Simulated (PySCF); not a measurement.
# How long does PBE0 take for C3H3FO2?

C3H3FO2 (SMILES O=CC(F)=CO) has 9 atoms, and is taken here as neutral and with spin multiplicity 1. An NMR calculation at the PBE0/pcSseg-1 level (117 basis functions) took 6.8 s in PySCF, on 1 thread of an Arm Neoverse V1. Every run below took under ten seconds.

Neighbour distances include: C–F 1.35 Å, C–O 1.24 to 1.32 Å, C–C 1.37 to 1.44 Å, O–H 1.00 Å. NMR calculation, computed with PySCF 2.14.0 (with in-house routines). Settings: pcSseg-1 (117 functions); density fitting; continuum solvent, cyclohexane. PBE0 took 6.8 s on 1 thread of an Arm Neoverse V1. Result: mean C shielding 13.1 ppm, mean H shielding 21.17 ppm, HOMO–LUMO gap 5.19 eV.

Another geometry was used too. Neighbour distances include: C–F 1.34 Å, C–O 1.21 to 1.33 Å, C–C 1.35 to 1.45 Å, O–H 0.97 Å. NMR calculation, run with PySCF 2.14.0 (with in-house routines). Settings: pcSseg-1 (117 functions); density fitting. BHandHLYP took 5.9 s on 1 thread of an Intel Xeon Platinum 8488C (Sapphire Rapids). Result: mean C shielding 20.0 ppm, mean H shielding 24.65 ppm, HOMO–LUMO gap 8.04 eV.

Each time is the wall time of a single run on a shared host, where other jobs can slow it. Results belong to these settings; their convergence is not shown here.
